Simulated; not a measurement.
What PBE and CCSD(T) cost for Li4Se2

Li4Se2 has 6 atoms, and is taken here with a charge of +1 and with spin multiplicity 2. A run at the CCSD(T)/def2-SVP level (100 basis functions) took 23 s, on 4 threads of an Arm Neoverse V1, building on an earlier run. Every run below took under a minute.

Neighbour distances: Li–Se 2.28 to 2.39 Å. Single points, run with an electronic-structure code. Settings: unrestricted; no search from other starts; started from an earlier run. Hardware for each run: 4 threads of an Arm Neoverse V1.

Method      Basis                      Energy (hartree)  Correlation energy (hartree)  Wall time  Notes
PBE-D4      def2-TZVP (152 functions)  −4832.37746       –                             7.0 s      also forces
B97M-V      def2-TZVP (152 functions)  −4832.41689       –                             30 s
r²SCAN-D4   def2-TZVP (152 functions)  −4833.15683       –                             24 s
PBE0-D4     def2-TZVP (152 functions)  −4832.55336       –                             8.5 s
r²SCANh-D4  def2-TZVP (152 functions)  −4833.15147       –                             21 s
CCSD(T)     def2-SVP (100 functions)   −4829.42756       −0.48621                      23 s       18 frozen orbitals

No ratio to PBE-D4/def2-TZVP is drawn for the higher levels, since the runs differ in settings.

The CCSD(T)/def2-SVP run was launched with:
    dft run in.yaml --threads 4 --pin off --events-out ev --progress --plain --max-ram 3916MiB

Times are wall-clock times, each measured once on a shared host, where other jobs can slow it. The program was a development build of December 2026, and later builds may differ in speed. Results belong to these settings; their convergence is not shown here.
